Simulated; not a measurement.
# C2H2BBe: results and run times by method

C2H2BBe (SMILES [Be]1[B]2[CH+][CH]12) has 6 atoms, and is taken here with a charge of +1 and with spin multiplicity 1. A run at the r²SCAN-D4/def2-SVP level (61 basis functions) finished in 2.7 s, on 1 thread of an Intel Xeon at 2.5 GHz (Skylake/Cascade Lake).

Neighbour distances include: C–C 1.37 Å, B–C 1.46 to 1.63 Å, Be–C 1.94 Å, Be–B 1.68 Å. Single points, run with an electronic-structure code. Each run used 1 thread of an Intel Xeon at 2.5 GHz (Skylake/Cascade Lake).

| Method | Basis | Energy (hartree) | Wall time | Notes |
| --- | --- | --- | --- | --- |
| r²SCAN-D4 | def2-SVP (61 functions) | −116.41891 | 2.7 s | no search from other starts |
| HF | STO-3G (22 functions) | −114.39915 | 0.66 s |  |

No ratio is drawn from the two times, since the runs differ in settings.

The r²SCAN-D4/def2-SVP run was launched with `dft run input.yaml --threads 1 --pin off --max-ram 2610MiB --events-out events.jsonl --progress --plain --runs-dir runs`.

Times are wall-clock times, each measured once on a host shared with other jobs, which makes it rough. The program was a development build of December 2026, and later builds may differ in speed. Unless noted, its times include a search for a lower state from other starts. Results belong to these settings; their convergence is not shown here.
